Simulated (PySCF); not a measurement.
# What WP04 and PBE0 cost for C6H11F3Ge

C6H11F3Ge (SMILES [CH3][GeH]1[CH2]CC[CH]1C(F)(F)F) has 21 atoms, and is taken here as neutral and with spin multiplicity 1. An NMR calculation at the PBE0/pcSseg-1 level (249 basis functions) took 47 s in PySCF, on 1 thread of an Arm Neoverse V2.

Neighbour distances include: Ge–C 1.95 to 1.99 Å, C–F 1.34 Å, C–C 1.50 to 1.53 Å, Ge–H 1.54 Å. NMR calculations, computed with PySCF 2.14.0 (with in-house routines). Settings: pcSseg-1 (249 functions); density fitting. Each run used 1 thread of an Arm Neoverse V2.

| Method | Mean C shielding (ppm) | Mean H shielding (ppm) | HOMO–LUMO gap (eV) | Wall time | Notes |
| --- | --- | --- | --- | --- | --- |
| PBE0 | 144.0 | 29.87 | 9.22 | 47 s | also field gradients |
| WP04 | 129.4 | 30.22 | 8.83 | 46 s |  |

No ratio is drawn from the two times, since the runs differ in settings.

Times are wall-clock times, each measured once on a shared host, where other jobs can slow it. The results hold for the settings shown, and need not be converged.
